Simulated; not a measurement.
# What PBE and r²SCAN cost for YbRu3B2

The system is a crystal of composition YbRu3B2. A relaxation of cell and atoms at the r²SCAN level (6 atoms, 9×9×10 k mesh) took 30 s, on 8 threads of an Arm Neoverse V2. Every run below took under a minute.

Starting cell: 6 atoms, space group P6/mmm, edges of 5.472, 5.472 and 3.013 Å, angles of 90°, 90° and 120°, 13.02 Å³ per atom. Relaxations of cell and atoms, run with an electronic-structure code. Settings: a 9×9×10 k mesh; no spin polarisation. Each run used 8 threads of an Arm Neoverse V2.
- PBE (plane waves to 420 eV with PAW; also fields on a grid): 16 s; relaxed volume 13.16 Å³/atom, no gap
- PBEsol (plane waves to 420 eV with PAW; also fields on a grid): 13 s; relaxed volume 12.75 Å³/atom, no gap
- r²SCAN (plane waves to 500 eV with PAW): 30 s; relaxed volume 12.95 Å³/atom, no gap

No ratio to PBE is drawn for r²SCAN, since the runs differ in settings.

The r²SCAN run was launched with `dft run input.yaml --threads 8 --pin off --max-ram 14336MiB --backend cpu --events-out ev --progress --plain --runs-dir out`.

Each time is the wall time of a single run on a shared host, where other jobs can slow it. The program was a development build of December 2026, and later builds may differ in speed. Results belong to these settings; their convergence is not shown here.
